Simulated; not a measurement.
# Timings for SrZn11: PBE and r²SCAN

The system is a periodic cell of composition SrZn11. A relaxation of cell and atoms at the r²SCAN level (24 atoms, 5×5×5 k mesh) finished in 2.2 min, on 6 threads of an Intel Xeon Platinum 8559C (Emerald Rapids). Every run below took under five minutes.

Starting cell: 24 atoms, space group I4_1/amd, edges of 8.347 Å, angles of 99.8°, 99.8° and 131.2°, 16.61 Å³ per atom. Relaxations of cell and atoms, computed with an electronic-structure code. Settings: no spin polarisation.
- PBE (plane waves to 420 eV with PAW; 6×6×6 mesh): 66 s on 4 threads of an AMD EPYC 9R45 (Zen 5); relaxed volume 16.64 Å³/atom, no gap
- r²SCAN (plane waves to 500 eV with PAW (an earlier set); 5×5×5 mesh): 2.2 min on 6 threads of an Intel Xeon Platinum 8559C (Emerald Rapids); relaxed volume 15.90 Å³/atom, no gap

No cost ratio is given, since the runs differ in hardware and settings.

The r²SCAN run was launched with `dft run input.yaml --threads 6 --pin off --max-ram 14336MiB --backend cpu --events-out ev --progress --plain --runs-dir out`.

Each time is the wall time of a single run on a host shared with other jobs, which makes it rough. The program was a development build of December 2026, and later builds may differ in speed. The results hold for the settings shown, and need not be converged.
